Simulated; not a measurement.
Timings for GaB3As4: PBE, HSE06 and more

The system is a crystal of composition GaB3As4. A run at the HSE06 level (8 atoms, 4×2×4 k mesh) finished in 2.2 min, on 4 threads of an Arm Neoverse V1.

Cell: 8 atoms, space group Pmm2, edges of 3.516, 7.100 and 5.031 Å, angles of 90°, 15.70 Å³ per atom. Single points with forces, stress and bands on a path, run with an electronic-structure code. Settings: no spin polarisation. Each one ran with 4 threads of an Arm Neoverse V1.

Method  Basis        k mesh  Gap (eV)  Pressure (GPa)  Largest force (eV/Å)  Wall time  Notes
PBE     PAW, 420 eV  8×4×6   0.46      2.3             0.270                 21 s       also fields on a grid
r²SCAN  PAW, 500 eV  8×4×6   0.69      0.0             0.008                 31 s
HSE06   PAW, 420 eV  4×2×4   1.15      −0.3            0.196                 2.2 min
PBE0    PAW, 420 eV  4×2×4   1.84      −0.5            0.180                 2.2 min    also fields on a grid

No ratio to PBE is drawn for r²SCAN, HSE06 or PBE0, since the runs differ in settings.

Starting cell: 8 atoms, space group Pmm2, edges of 3.539, 7.150 and 5.066 Å, angles of 90°, 16.02 Å³ per atom. Relaxation of cell and atoms, run with an electronic-structure code. Further output: fields on a grid. Settings: plane waves to 500 eV with PAW; a 6×4×4 k mesh; no spin polarisation. r²SCAN took 73 s on 4 threads of an Arm Neoverse V1. Result: relaxed volume 15.70 Å³/atom, gap 0.71 eV.

The HSE06 run was launched with:
    dft run input.yaml --threads 4 --pin off --max-ram 6451MiB --backend cpu --events-out ev --progress --plain --runs-dir out

Times are wall-clock times, each measured once on a shared host, where other jobs can slow it. The times of the program are those of a development build of December 2026. Gaps are read on the k mesh, which can miss the band edges. Results belong to these settings; their convergence is not shown here.
